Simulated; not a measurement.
# How long does CCSD(T) take for CH2NaOZn?

CH2NaOZn (SMILES C=[O+][Na-][Zn]) has 6 atoms, and is taken here as neutral and with spin multiplicity 2. A run at the CCSD(T)/def2-SVP level (84 basis functions) took 27 s, on 2 threads of an Arm Neoverse V2. Every run below took under a minute.

Neighbour distances: Na–Zn 3.16 Å, Na–O 2.14 Å, C–O 1.26 Å, C–H 1.11 Å. Single points, run with an electronic-structure code. Settings: unrestricted. Hardware for each run: 2 threads of an Arm Neoverse V2.
- PBE0 (def2-TZVPD, 181 functions; also forces): 9.6 s; energy −2055.76354 hartree, dipole 3.43 D
- MP2 (def2-TZVPP, 186 functions; 8 frozen orbitals): 17 s; energy −2054.95912 hartree, correlation energy −1.39364 hartree
- CCSD(T) (def2-SVP, 84 functions; 8 frozen orbitals): 27 s; energy −2053.82871 hartree, correlation energy −0.70601 hartree

No ratio to PBE0/def2-TZVPD is drawn for MP2/def2-TZVPP or CCSD(T)/def2-SVP, since the runs differ in settings.

The CCSD(T)/def2-SVP run was launched with `dft run input.yaml --threads 2 --pin off --max-ram 4350MiB --events-out events.jsonl --progress --plain --runs-dir runs`.

Each time is the wall time of a single run on a host shared with other jobs, which makes it rough. The times of the program are those of a development build of December 2026. Unless noted, its times include a search for a lower state from other starts. The results hold for the settings shown, and need not be converged.
